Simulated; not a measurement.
# What HF and r²SCAN cost for Li2GeH2S

Li2GeH2S has 6 atoms, and is taken here as neutral and with spin multiplicity 1. A run at the r²SCAN-D4/def2-SVP level (78 basis functions) needed 2.7 s, on 1 thread of an Arm Neoverse V2.

Neighbour distances include: Ge–S 2.06 Å, Li–Ge 2.80 to 3.05 Å, Li–S 2.42 to 2.87 Å, Li–Li 2.81 Å. Single points, run with an electronic-structure code. Each one ran with 1 thread of an Arm Neoverse V2.

| Method | Basis | Energy (hartree) | Wall time | Notes |
| --- | --- | --- | --- | --- |
| r²SCAN-D4 | def2-SVP (78 functions) | −2490.97467 | 2.7 s | no search from other starts |
| HF | STO-3G (39 functions) | −2460.76564 | 0.22 s |  |

No ratio is drawn from the two times, since the runs differ in settings.

The r²SCAN-D4/def2-SVP run was launched with `dft run input.yaml --threads 1 --pin off --max-ram 2610MiB --events-out events.jsonl --progress --plain --runs-dir runs`.

Times are wall-clock times, each measured once on a shared host, where other jobs can slow it. The program was a development build of December 2026, and later builds may differ in speed. Unless noted, its times include a search for a lower state from other starts. The results hold for the settings shown, and need not be converged.
